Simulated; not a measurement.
AlSiH3O3Cl4: results and run times by method

AlSiH3O3Cl4 has 12 atoms, and is taken here as neutral and with spin multiplicity 1. A run at the CCSD(T)/def2-TZVPP level finished in 14 s, on one NVIDIA H100 GPU and 2 threads of an AMD EPYC 7R13 (Zen 3). Every run below took under a minute.

Neighbour distances include: Si–Cl 2.02 to 2.03 Å, Al–Cl 2.12 Å, Si–O 1.67 Å, Al–O 1.70 to 1.98 Å. Single points, run with an electronic-structure code. Settings: def2-TZVPP.

Method     Energy (hartree)  Dipole (D)  Wall time  Hardware                                            Notes
LDA        −2591.06997       1.95        1.7 s      8 threads, Intel Xeon 6975P-C (Granite Rapids)      also forces
PBE-D4     −2599.55455       2.01        2.2 s      8 threads, Intel Xeon 6975P-C (Granite Rapids)      also forces
B97M-V     −2600.14286       2.08        6.2 s      8 threads, Intel Xeon 6975P-C (Granite Rapids)      also forces
r²SCAN-D4  −2600.55008       2.04        3.7 s      8 threads, Intel Xeon 6975P-C (Granite Rapids)      also forces
B3LYP-D4   −2600.93820       2.03        5.8 s      8 threads, Intel Xeon 6975P-C (Granite Rapids)      also forces
PBE0-D4    −2599.75147       2.03        5.9 s      8 threads, Intel Xeon 6975P-C (Granite Rapids)      also forces
ωB97M-V    −2600.64665       2.04        10 s       8 threads, Intel Xeon 6975P-C (Granite Rapids)      also forces
B2PLYP     −2599.92735       –           5.9 s      8 threads, Intel Xeon 6975P-C (Granite Rapids)
MP2        −2597.47707       –           4.7 s      8 threads, Intel Xeon 6975P-C (Granite Rapids)
CCSD(T)    −2597.61274       –           14 s       1 × NVIDIA H100 + 2 threads, AMD EPYC 7R13 (Zen 3)

With matching settings and hardware, r²SCAN-D4 took about 1.7 times as long as PBE-D4, and ωB97M-V about 4.7 times. No ratio to PBE-D4 is drawn for B2PLYP, MP2 or CCSD(T), since the runs differ in hardware or settings.

The MP2 run was launched with:
    dft run input.yaml --threads 8 --pin off --max-ram 18432MiB --backend cpu --events-out ev --progress --plain --runs-dir out

Times are wall-clock times, each measured once on a shared host, where other jobs can slow it. Other jobs may have used the GPU too. The times of the program are those of a development build of December 2026. Unless noted, its times include a search for a lower state from other starts. Results belong to these settings; their convergence is not shown here.
